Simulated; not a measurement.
# C4H8O2Se: results and run times by method

C4H8O2Se (SMILES CC(C[SeH])C(=O)O) has 15 atoms, and is taken here as neutral and with spin multiplicity 1. A run at the CCSD(T)/def2-SVP level (156 basis functions) needed 50 s, on 4 threads of an Intel Xeon Platinum 8175M (Skylake). Every run below took under a minute.

Neighbour distances include: C–Se 1.97 Å, C–O 1.21 to 1.36 Å, C–C 1.52 to 1.54 Å, Se–H 1.47 Å. Single points, computed with an electronic-structure code. Each run used 4 threads of an Intel Xeon Platinum 8175M (Skylake).

| Method | Basis | Energy (hartree) | Correlation energy (hartree) | HOMO–LUMO gap (eV) | Dipole (D) | Wall time | Notes |
| --- | --- | --- | --- | --- | --- | --- | --- |
| PBE0 | def2-SVPD (231 functions) | −2708.13843 | – | 6.40 | 2.36 | 9.6 s | also forces |
| MP2 | def2-TZVPP (346 functions) | −2707.26254 | −1.42082 | – | – | 18 s | 15 frozen orbitals |
| CCSD(T) | def2-SVP (156 functions) | −2706.43739 | −1.24821 | – | – | 50 s | 15 frozen orbitals |

No ratio to PBE0/def2-SVPD is drawn for MP2/def2-TZVPP or CCSD(T)/def2-SVP, since the runs differ in settings.

Another geometry was used too. Neighbour distances include: C–Se 1.97 Å, C–O 1.20 to 1.34 Å, C–C 1.52 to 1.53 Å, Se–H 1.44 Å. Single point, computed with an electronic-structure code. Settings: def2-SVP (156 functions); no search from other starts. r²SCAN-D4 took 2.6 s on 4 threads of an Intel Xeon Platinum 8175M (Skylake). Result: energy −2708.56650 hartree.

The CCSD(T)/def2-SVP run was launched with `dft run input.yaml --threads 4 --pin off --max-ram 7830MiB --events-out events.jsonl --progress --plain --runs-dir runs`.

Each time is the wall time of a single run on a shared host, where other jobs can slow it. The times of the program are those of a development build of December 2026. Unless noted, its times include a search for a lower state from other starts. Results belong to these settings; their convergence is not shown here.
